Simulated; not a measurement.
The cost of calculations on HfZnO3

The system is a crystal of composition HfZnO3. A run at the r²SCAN level (10 atoms, 6×6×6 k mesh) finished in 21 s, on 2 threads of an Arm Neoverse V2. Every run below took under five minutes.

Cell: 10 atoms, space group R3c, edges of 5.667 Å, angles of 55.6°, 11.54 Å³ per atom. Single points with forces and stress, computed with an electronic-structure code. Settings: a 6×6×6 k mesh; no spin polarisation. Each one ran with 2 threads of an Arm Neoverse V2.

Method  Basis        Gap (eV)  Pressure (GPa)  Largest force (eV/Å)  Wall time  Notes
PBE     PAW, 420 eV  3.61      5.8             0.022                 14 s       also bands on a path
r²SCAN  PAW, 500 eV  4.24      0.0             0.002                 21 s

No ratio is drawn from the two times, since the runs differ in settings.

Starting cell: 10 atoms, space group R3c, edges of 5.655 Å, angles of 55.6°, 11.47 Å³ per atom. Relaxation of cell and atoms, run with an electronic-structure code. Settings: plane waves to 500 eV with PAW; a 6×6×6 k mesh; no spin polarisation. r²SCAN+rVV10 took 78 s on 4 threads of an Arm Neoverse V1. Result: relaxed volume 11.44 Å³/atom, gap 4.23 eV.

The r²SCAN run was launched with:
    dft run input.yaml --threads 2 --pin off --max-ram 3686MiB --backend cpu --events-out ev --progress --plain --runs-dir out

Times are wall-clock times, each measured once on a host shared with other jobs, which makes it rough. The program was a development build of December 2026, and later builds may differ in speed. Gaps are read on the k mesh, which can miss the band edges. Results belong to these settings; their convergence is not shown here.
